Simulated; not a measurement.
C2H8InP: results and run times by method

C2H8InP has 12 atoms, and is taken here with a charge of −1 and with spin multiplicity 2. A run at the PBE0-D4/def2-TZVPD level (245 basis functions) finished in 42 s, on 4 threads of an Intel Xeon at 2.5 GHz, building on an earlier run.

Neighbour distances: In–P 2.53 Å, In–C 2.17 Å, P–H 1.43 Å, C–H 1.10 Å. Single points, computed with an electronic-structure code. Settings: def2-TZVPD (245 functions); unrestricted; no search from other starts; core potential; started from an earlier run. Each one ran with 4 threads of an Intel Xeon at 2.5 GHz.

Method     Energy (hartree)  Wall time
PBE-D4     −612.27970        21 s
r²SCAN-D4  −612.54146        31 s
PBE0-D4    −612.32208        42 s

No ratio to PBE-D4 is drawn for r²SCAN-D4 or PBE0-D4, because of a start from an earlier run. The highest filled level lies above zero in at least one run, where the extra charge is then held only by the finite basis.

The PBE0-D4 run was launched with:
    dft run in.yaml --threads 4 --pin off --events-out ev --progress --plain --max-ram 3916MiB

Times are wall-clock times, each measured once on a host shared with other jobs, which makes it rough. The times of the program are those of a development build of December 2026. The results hold for the settings shown, and need not be converged.
